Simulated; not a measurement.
# InNH3F3: results and run times by method

InNH3F3 has 8 atoms, and is taken here with a charge of −1 and with spin multiplicity 2. A run at the PBE0/def2-TZVPD level (240 basis functions) took 9.9 s, on 2 threads of an Arm Neoverse V2.

Neighbour distances: In–F 1.95 Å, In–N 2.26 Å, N–H 1.01 Å. Single point, computed with an electronic-structure code. Settings: def2-SVP (97 functions); unrestricted; core potential. r²SCAN50 took 4.0 s on 4 threads of an Arm Neoverse V2. Result: energy −545.77753 hartree.

Another geometry was used too. Neighbour distances: In–F 1.96 Å, In–N 2.28 Å, N–H 1.02 Å. Single point, computed with an electronic-structure code. Settings: def2-TZVPD (240 functions); unrestricted; no search from other starts; core potential. PBE0 took 9.9 s on 2 threads of an Arm Neoverse V2. Result: energy −546.18167 hartree.

The PBE0/def2-TZVPD run was launched with `dft run input.yaml --threads 2 --pin off --max-ram 5220MiB --events-out events.jsonl --progress --plain --runs-dir runs`.

Each time is the wall time of a single run on a shared host, where other jobs can slow it. The program was a development build of December 2026, and later builds may differ in speed. Unless noted, its times include a search for a lower state from other starts. The results hold for the settings shown, and need not be converged.
